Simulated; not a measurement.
# CH4OSSn at 11 levels of theory: results, times and hardware

CH4OSSn (SMILES [OH][SnH]1[CH2][S]1) has 8 atoms, and is taken here as neutral and with spin multiplicity 1. A run at the CCSD(T)/def2-TZVPP level (210 basis functions) finished in 2.7 min, on 4 threads of an AMD EPYC 7R43 (Zen 3). Every run below took under five minutes.

Neighbour distances include: Sn–S 2.37 Å, Sn–O 1.96 Å, Sn–C 2.10 Å, C–S 1.87 Å. Single points, run with an electronic-structure code. Settings: core potential. Each run used 4 threads of an AMD EPYC 7R43 (Zen 3).

| Method | Basis | Energy (hartree) | Correlation energy (hartree) | HOMO–LUMO gap (eV) | Dipole (D) | Wall time | Notes |
| --- | --- | --- | --- | --- | --- | --- | --- |
| LDA | def2-TZVPP (210 functions) | −725.66414 | – | 3.37 | – | 2.5 s |  |
| BLYP-D4 | def2-TZVPP (210 functions) | −728.20731 | – | 3.34 | – | 3.6 s |  |
| B97M-V | def2-TZVPP (210 functions) | −728.16318 | – | 3.98 | – | 11 s |  |
| r²SCAN-D4 | def2-TZVPP (210 functions) | −728.27857 | – | 3.94 | 1.76 | 7.5 s | also forces |
| BHLYP-D4 | def2-TZVPP (210 functions) | −728.14881 | – | 7.51 | – | 5.0 s |  |
| HSE06-D4 | def2-TZVPP (210 functions) | −728.01211 | – | 4.82 | – | 6.0 s |  |
| PBE0-D4 | def2-TZVPP (210 functions) | −728.02701 | – | 5.59 | – | 5.5 s |  |
| B2PLYP | def2-TZVPP (210 functions) | −727.86091 | – | – | – | 9.5 s | 11 frozen orbitals |
| MP2 | def2-QZVPP (386 functions) | −727.17843 | −1.17513 | – | – | 28 s | 11 frozen orbitals |
| RPA@PBE | def2-TZVPP (210 functions) | −727.32622 | −1.40212 | – | – | 9.5 s | 11 frozen orbitals |
| CCSD(T) | def2-TZVPP (210 functions) | −726.95494 | −0.97077 | – | – | 2.7 min | 11 frozen orbitals |

At the same numerical settings on the same kind of machine, B2PLYP/def2-TZVPP took about 2.6 times as long as BLYP-D4/def2-TZVPP, RPA@PBE/def2-TZVPP about 2.6 times and CCSD(T)/def2-TZVPP about 44 times. No ratio to BLYP-D4/def2-TZVPP is drawn for r²SCAN-D4/def2-TZVPP, PBE0-D4/def2-TZVPP or MP2/def2-QZVPP, because of different settings or possibly different loads on the hosts.

Each time is the wall time of a single run on a shared host, where other jobs can slow it. The times of the program are those of a development build of December 2026. Unless noted, its times include a search for a lower state from other starts. The results hold for the settings shown, and need not be converged.
